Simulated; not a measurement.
How long does HSE06 take for Hf15BSi16O63?

The system is a supercell of composition Hf15BSi16O63 with a charge of +1 per cell. A run at the HSE06 level (95 atoms, 1×1×1 k mesh) took 14 s, on one NVIDIA H100 GPU and 4 threads of an AMD EPYC 7R13 (Zen 3), building on an earlier run. Every run below took under a minute.

Cell: 95 atoms, edges of 11.159 Å, angles of 106.9°, 106.9° and 114.8°, 11.19 Å³ per atom. Single points with forces, run with an electronic-structure code. Settings: no spin polarisation. Hardware for each run: one NVIDIA H100 GPU and 4 threads of an AMD EPYC 7R13 (Zen 3).

Method  Basis                         k mesh         Gap (eV)  Largest force (eV/Å)  Wall time  Notes
PBE     PAW (an earlier set), 420 eV  2×2×2 shifted  4.83      0.027                 9.4 s      started from an earlier run; also populations and analysis of states
r²SCAN  PAW (an earlier set), 500 eV  1×1×1          5.31      0.476                 3.4 s
HSE06   PAW (an earlier set), 420 eV  1×1×1          6.51      0.648                 14 s       started from an earlier run; also populations and analysis of states

No ratio to PBE is drawn for r²SCAN or HSE06, since the runs differ in settings.

Each time is the wall time of a single run on a host shared with other jobs, which makes it rough. Other jobs may have used the GPU too. The program was a development build of December 2026, and later builds may differ in speed. Gaps lie between the cell's highest filled and lowest empty level on the k mesh. The 1×1×1 mesh is coarse, and a denser one would cost more. The results hold for the settings shown, and need not be converged.
